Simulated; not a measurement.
# The cost of calculations on Ge2Si7PH15

Ge2Si7PH15 has 25 atoms, and is taken here as neutral and with spin multiplicity 1. A run at the CCSD(T)/def2-TZVPP level took 7.0 min, on one NVIDIA H100 GPU and 4 threads of an AMD EPYC 7R13 (Zen 3). Every run below took under ten minutes.

Neighbour distances include: Ge–Ge 2.49 Å, Ge–P 2.39 Å, Ge–Si 2.40 to 2.46 Å, Si–Si 2.35 to 2.36 Å. Single points, computed with an electronic-structure code. Settings: def2-TZVPP. Each one ran with one NVIDIA H100 GPU and 4 threads of an AMD EPYC 7R13 (Zen 3).

| Method | Energy (hartree) | Dipole (D) | Wall time | Notes |
| --- | --- | --- | --- | --- |
| LDA | −6515.21685 | 6.80 | 3.1 s | also forces |
| PBE-D4 | −6529.17760 | 6.84 | 3.5 s | also forces |
| B97M-V | −6529.59440 | 7.28 | 5.9 s | also forces |
| r²SCAN-D4 | −6530.76216 | 7.14 | 3.6 s | also forces |
| B3LYP-D4 | −6531.28910 | 7.15 | 4.5 s | also forces |
| PBE0-D4 | −6529.51643 | 7.23 | 4.4 s | also forces |
| ωB97M-V | −6530.52936 | 7.34 | 6.6 s | also forces |
| PBE-QIDH | −6528.12731 | – | 5.1 s |  |
| MP2 | −6524.36942 | – | 4.0 s |  |
| CCSD(T) | −6524.57496 | – | 7.0 min |  |

No ratio to PBE-D4 is drawn for the higher levels, because of different settings or a GPU on a shared host.

Times are wall-clock times, each measured once on a shared host, where other jobs can slow it. Other jobs may have used the GPU too. The program was a development build of December 2026, and later builds may differ in speed. Unless noted, its times include a search for a lower state from other starts. Results belong to these settings; their convergence is not shown here.
